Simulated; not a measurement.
CoNiSi2 at 2 levels of theory: results, times and hardware

The system is a crystal of composition CoNiSi2. A run at the r²SCAN level (8 atoms, 12×8×8 k mesh) needed 63 s, on 4 threads of an AMD EPYC 9B45 (Zen 5). Every run below took under five minutes.

Cell: 8 atoms, space group Pmc2_1, edges of 3.148, 5.816 and 5.230 Å, angles of 90°, 11.97 Å³ per atom. Single points with forces, stress, bands on a path, DOS, Bader charges, populations and fields on a grid, computed with an electronic-structure code. Settings: a 12×8×8 k mesh; no spin polarisation. Hardware for each run: 4 threads of an AMD EPYC 9B45 (Zen 5).

Method  Basis        Gap (eV)  Pressure (GPa)  Largest force (eV/Å)  Wall time
PBE     PAW, 420 eV  none      0.0             0.003                 39 s
r²SCAN  PAW, 500 eV  none      −5.0            0.145                 63 s

No ratio is drawn from the two times, since the runs differ in settings.

The r²SCAN run was launched with:
    dft run input.yaml --threads 4 --pin off --max-ram 8192MiB --backend cpu --events-out ev --progress --plain --runs-dir out

Each time is the wall time of a single run on a host shared with other jobs, which makes it rough. The times of the program are those of a development build of December 2026. Results belong to these settings; their convergence is not shown here.
